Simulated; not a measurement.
# Timings for BSiH4O2: PBE, CCSD(T) and more

BSiH4O2 (SMILES OBO[SiH2+]) has 8 atoms, and is taken here with a charge of +1 and with spin multiplicity 1. A run at the CCSD(T)/def2-TZVPP level (191 basis functions) finished in 51 s, on 2 threads of an Arm Neoverse V2.

Neighbour distances include: Si–O 1.55 Å, B–O 1.32 to 1.43 Å, Si–H 1.47 Å, O–H 0.96 Å. Single points, run with an electronic-structure code. Settings: def2-TZVPP (191 functions). Hardware for each run: 2 threads of an Arm Neoverse V2.

| Method | Energy (hartree) | Correlation energy (hartree) | HOMO–LUMO gap (eV) | Wall time | Notes |
| --- | --- | --- | --- | --- | --- |
| PBE-D4 | −466.74174 | – | – | 1.8 s |  |
| r²SCAN-D4 | −466.97677 | – | – | 3.6 s |  |
| B3LYP-D4 | −467.13346 | – | – | 2.6 s |  |
| PBE0-D4 | −466.77540 | – | 6.36 | 2.4 s |  |
| ωB97M-V | −467.01874 | – | – | 8.0 s |  |
| CCSD(T) | −466.32688 | −0.71035 | – | 51 s | 8 frozen orbitals |

On like hardware and at like settings, r²SCAN-D4 took about 2.0 times as long as PBE-D4, ωB97M-V about 4.5 times and CCSD(T) about 28 times.

The CCSD(T) run was launched with `dft run in.yaml --threads 2 --pin off --events-out ev --progress --plain --max-ram 4352MiB`.

Each time is the wall time of a single run on a shared host, where other jobs can slow it. The program was a development build of December 2026, and later builds may differ in speed. Unless noted, its times include a search for a lower state from other starts. The results hold for the settings shown, and need not be converged.
